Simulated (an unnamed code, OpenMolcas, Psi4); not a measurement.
# CHAuO at 16 levels of theory: results, times and hardware

CHAuO has 4 atoms, and is taken here as neutral and with spin multiplicity 1. A run at the CCSD(T)/def2-TZVPD level (129 basis functions) took 12 s in the unnamed code, on 4 threads of an Arm Neoverse V2, building on an earlier run.

Neighbour distances: Au–C 1.97 Å, C–O 1.13 Å, Au–H 1.61 Å. Single points, computed with the unnamed code. Settings: no search from other starts; core potential; started from an earlier run. Each one ran with 4 threads of an Arm Neoverse V2.

| Method | Basis | Energy (hartree) | Correlation energy (hartree) | HOMO–LUMO gap (eV) | Dipole (D) | Wall time | Notes |
| --- | --- | --- | --- | --- | --- | --- | --- |
| PBE-D4 | def2-TZVP (108 functions) | −249.65177 | – | 3.76 | 2.27 | 0.65 s | also forces |
| B97M-V | def2-TZVP (108 functions) | −249.69045 | – | 3.98 | – | 2.0 s |  |
| r²SCAN-D4 | def2-TZVP (108 functions) | −249.73221 | – | 4.18 | – | 1.1 s |  |
| HF | def2-TZVP (108 functions) | −248.15882 | – | 11.05 | – | 0.30 s |  |
| BHLYP-D4 | def2-TZVP (108 functions) | −249.52464 | – | 7.56 | – | 0.70 s |  |
| HSE06-D4 | def2-TZVP (108 functions) | −249.58949 | – | 4.92 | – | 0.70 s |  |
| ωB97X-V | def2-TZVP (108 functions) | −249.65158 | – | 10.02 | – | 1.9 s |  |
| PBE-QIDH | def2-TZVP (108 functions) | −249.38738 | – | – | – | 1.1 s | 2 frozen orbitals |
| MP2 | def2-TZVP (108 functions) | −248.98985 | −0.83102 | – | – | 0.45 s | 2 frozen orbitals |
| RPA@PBE | def2-TZVP (108 functions) | −249.25645 | −1.14653 | – | – | 1.1 s | 2 frozen orbitals |
| CCSD(T) | def2-TZVPD (129 functions) | −248.99304 | −0.83342 | – | – | 12 s | 2 frozen orbitals |

No ratio to PBE-D4/def2-TZVP is drawn for the higher levels, since the runs differ in settings.

Another geometry was used too. Neighbour distances: Au–C 1.89 Å, C–O 1.14 Å, Au–H 1.45 Å. Single points, computed with Psi4 1.11. Settings: core potential.

| Method | Basis | Energy (hartree) | Correlation energy (hartree) | HOMO–LUMO gap (eV) | Dipole (D) | Hardware | Notes |
| --- | --- | --- | --- | --- | --- | --- | --- |
| revM06-L | def2-TZVP (108 functions) | −249.54711 | – | 4.58 | 1.86 | 1 thread, Intel Xeon 6975P-C (Granite Rapids) | also forces |
| PBE0 | def2-TZVP (108 functions) | −249.57474 | – | 5.89 | 1.89 | 1 thread, Intel Xeon Platinum 8259CL (Cascade Lake) | also forces |
| DSD-PBEP86 | def2-SVPD (86 functions) | −249.02457 | – | – | – | 1 thread, Intel Xeon Platinum 8375C (Ice Lake) | 2 frozen orbitals; density fitting for correlation |
| MP2 | def2-TZVP (108 functions) | −248.97525 | −0.84474 | – | – | 1 thread, Intel Xeon Platinum 8259CL (Cascade Lake) | 2 frozen orbitals |
| MP3 | def2-SVPD (86 functions) | −248.65632 | −0.67151 | – | – | 1 thread, Intel Xeon Platinum 8375C (Ice Lake) | 2 frozen orbitals |

No ratio to revM06-L/def2-TZVP is drawn for the higher levels, since the runs differ in hardware and settings.

The geometry is the same as just above. Single points, run with OpenMolcas 26.06. Settings: def2-TZVP (108 functions); core potential. Hardware for each run: 1 thread of an Arm Neoverse V1.

| Method | Energy (hartree) | Correlation energy (hartree) | HOMO–LUMO gap (eV) | Dipole (D) | Notes |
| --- | --- | --- | --- | --- | --- |
| HF | −248.13051 | – | 11.15 | 2.64 | also forces |
| PBE0 | −249.57475 | – | 5.89 | 1.89 | also forces |
| B2PLYP | −249.43807 | – | – | – | 2 frozen orbitals |
| MP2 | −248.97525 | −0.84474 | – | – | 2 frozen orbitals |

The CCSD(T)/def2-TZVPD run was launched with `dft run in.yaml --threads 4 --pin off --events-out ev --progress --plain --max-ram 3916MiB`.

Times are wall-clock times, each measured once on a host shared with other jobs, which makes it rough. The unnamed code was a development build of December 2026, and later builds may differ in speed. Results belong to these settings; their convergence is not shown here.
